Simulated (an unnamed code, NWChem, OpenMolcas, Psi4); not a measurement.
# InClF2: results and run times by method

InClF2 (SMILES [F][In]([F])[Cl]) has 4 atoms, and is taken here as neutral and with spin multiplicity 1. A run at the CCSD(T)/def2-SVP level (72 basis functions) finished in 9.6 s in the unnamed code, on 1 thread of an Arm Neoverse V2.

Neighbour distances: In–Cl 2.28 Å, In–F 1.92 Å. Single points, run with the unnamed code. Settings: def2-SVP (72 functions); core potential. Hardware for each run: 1 thread of an Arm Neoverse V2.

| Method | Energy (hartree) | Correlation energy (hartree) | HOMO–LUMO gap (eV) | Wall time | Notes |
| --- | --- | --- | --- | --- | --- |
| BLYP | −849.73762 | – | 4.16 | 3.9 s |  |
| revPBE | −849.69618 | – | 4.38 | 3.6 s |  |
| r²SCAN | −849.76241 | – | 4.92 | 9.0 s |  |
| HF | −847.37263 | – | 13.70 | 1.5 s |  |
| B3LYP | −849.87628 | – | 6.07 | 4.5 s |  |
| PBE0 | −849.45993 | – | 6.72 | 4.5 s |  |
| ωB97M-V | −849.68123 | – | 11.06 | 50 s |  |
| PBE-QIDH | −849.01666 | – | – | 7.5 s | 11 frozen orbitals |
| MP2 | −847.96012 | −0.58749 | – | 1.7 s | 11 frozen orbitals |
| RPA@PBE | −848.20075 | −0.89014 | – | 6.6 s | 11 frozen orbitals |
| CCSD(T) | −847.98570 | −0.61307 | – | 9.6 s | 11 frozen orbitals |

At the same numerical settings on the same kind of machine, PBE-QIDH took about 1.9 times as long as BLYP, MP2 about 0.43 times and RPA@PBE about 1.7 times. A ratio under one can come from fewer iterations or a quieter host. No ratio to BLYP is drawn for CCSD(T), since the runs differ in settings. MP2 gives 96 % of the correlation energy of CCSD(T).

The geometry is the same as above. Single points, run with Psi4 1.11. Settings: def2-SVP (72 functions); core potential. Each one ran with 1 thread of an Intel Xeon at 2.5 GHz (Skylake/Cascade Lake).

| Method | Energy (hartree) | Correlation energy (hartree) | HOMO–LUMO gap (eV) | Dipole (D) | Notes |
| --- | --- | --- | --- | --- | --- |
| PBE | −849.42677 | – | 4.31 | 1.03 | also forces |
| r²SCAN | −849.76249 | – | 4.92 | 1.05 | also forces |
| HF | −847.37263 | – | 13.70 | 1.37 | also forces |
| ωB97M-V | −849.68124 | – | 11.06 | 1.16 |  |
| B2PLYP | −849.23985 | – | – | – | 11 frozen orbitals; density fitting for correlation |
| MP2 | −847.96012 | −0.58749 | – | – | 11 frozen orbitals |
| MP3 | −847.96350 | −0.59087 | – | – | 11 frozen orbitals |
| CCSD(T) | −847.98570 | −0.61307 | – | – | 11 frozen orbitals |

MP2 gives 96 % of the correlation energy of CCSD(T).

The geometry is the same as above. Single points, run with OpenMolcas 26.06.

| Method | Basis | Energy (hartree) | Correlation energy (hartree) | HOMO–LUMO gap (eV) | Dipole (D) | Hardware | Notes |
| --- | --- | --- | --- | --- | --- | --- | --- |
| PBE | def2-SVP (72 functions) | −849.42679 | – | 4.31 | 1.03 | 1 thread, Intel Xeon 6975P-C (Granite Rapids) | core potential; also forces |
| r²SCAN | def2-SVP (72 functions) | −849.76231 | – | 4.92 | 1.05 | 1 thread, Intel Xeon 6975P-C (Granite Rapids) | core potential; also forces |
| HF | def2-SVP (72 functions) | −847.37263 | – | 13.70 | 1.37 | 1 thread, Intel Xeon 6975P-C (Granite Rapids) | core potential; also forces |
| B3LYP | def2-SVP (72 functions) | −849.87628 | – | 6.07 | 1.21 | 1 thread, Intel Xeon 6975P-C (Granite Rapids) | core potential; also forces |
| B2PLYP | def2-SVP (72 functions) | −849.23984 | – | – | – | 1 thread, Intel Xeon 6975P-C (Granite Rapids) | 11 frozen orbitals; core potential |
| MP2 | def2-SVP (72 functions) | −847.96012 | −0.58749 | – | – | 1 thread, Intel Xeon 6975P-C (Granite Rapids) | 11 frozen orbitals; core potential |
| CISD | ANO-R0 (46 functions) | −6538.14513 | −0.10921 | – | – | 1 thread, Arm Neoverse N1 | 25 frozen orbitals; sfX2C |
| CCSD(T) | def2-SVP (72 functions) | −847.98570 | −0.61307 | – | – | 1 thread, Intel Xeon 6975P-C (Granite Rapids) | 11 frozen orbitals; core potential |

MP2/def2-SVP gives 96 % of the correlation energy of CCSD(T)/def2-SVP.

The geometry is the same as above. Single points, computed with NWChem 7.3.0. Settings: def2-SVP (72 functions); core potential. Each one ran with 1 thread of an Intel Xeon at 2.3 GHz.

| Method | Energy (hartree) | Correlation energy (hartree) | HOMO–LUMO gap (eV) | Dipole (D) | Notes |
| --- | --- | --- | --- | --- | --- |
| PBE | −849.42678 | – | 4.31 | 1.03 | also forces |
| HF | −847.37263 | – | 13.70 | 1.37 | also forces |
| B3LYP | −849.87628 | – | – | 1.21 | also forces |
| MP2 | −847.96012 | −0.58749 | – | – | 11 frozen orbitals; also forces |
| CCSD(T) | −847.98570 | −0.61307 | – | – | 11 frozen orbitals |

MP2 gives 96 % of the correlation energy of CCSD(T).

The CCSD(T)/def2-SVP (unnamed code) run was launched with `dft run in.yaml --threads 1 --pin off --max-ram 3480MiB --events-out events.jsonl --progress --plain --runs-dir runs`.

Times are wall-clock times, each measured once on a shared host, where other jobs can slow it. The unnamed code was a development build of December 2026, and later builds may differ in speed. Unless noted, its times include a search for a lower state from other starts. Results belong to these settings; their convergence is not shown here.
